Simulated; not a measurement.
# C4H10BF at 2 levels of theory: results, times and hardware

C4H10BF (SMILES CCCB(C)F) has 16 atoms, and is taken here as neutral and with spin multiplicity 3, which need not be its ground state. A run at the PBE0/def2-SVPD level (203 basis functions) needed 12 s, on 2 threads of an Arm Neoverse V1. Every run below took under a minute.

Neighbour distances: B–F 1.34 Å, C–C 1.52 Å, B–C 1.57 Å, C–H 1.10 to 1.11 Å. Single point, computed with an electronic-structure code. Settings: def2-SVPD (203 functions); unrestricted. PBE0 took 12 s on 2 threads of an Arm Neoverse V1. Result: energy −282.47487 hartree.

Another geometry was used too. Neighbour distances: B–F 1.33 Å, C–C 1.52 to 1.53 Å, B–C 1.58 Å, C–H 1.09 to 1.10 Å. Single point, computed with an electronic-structure code. Settings: def2-SVP (134 functions); unrestricted; no search from other starts. r²SCAN-D4 took 6.0 s on 2 threads of an Arm Neoverse V1. Result: energy −282.63023 hartree.

The PBE0/def2-SVPD run was launched with `dft run input.yaml --threads 2 --pin off --max-ram 4350MiB --events-out events.jsonl --progress --plain --runs-dir runs`.

Times are wall-clock times, each measured once on a host shared with other jobs, which makes it rough. The times of the program are those of a development build of December 2026. Unless noted, its times include a search for a lower state from other starts. Results belong to these settings; their convergence is not shown here.
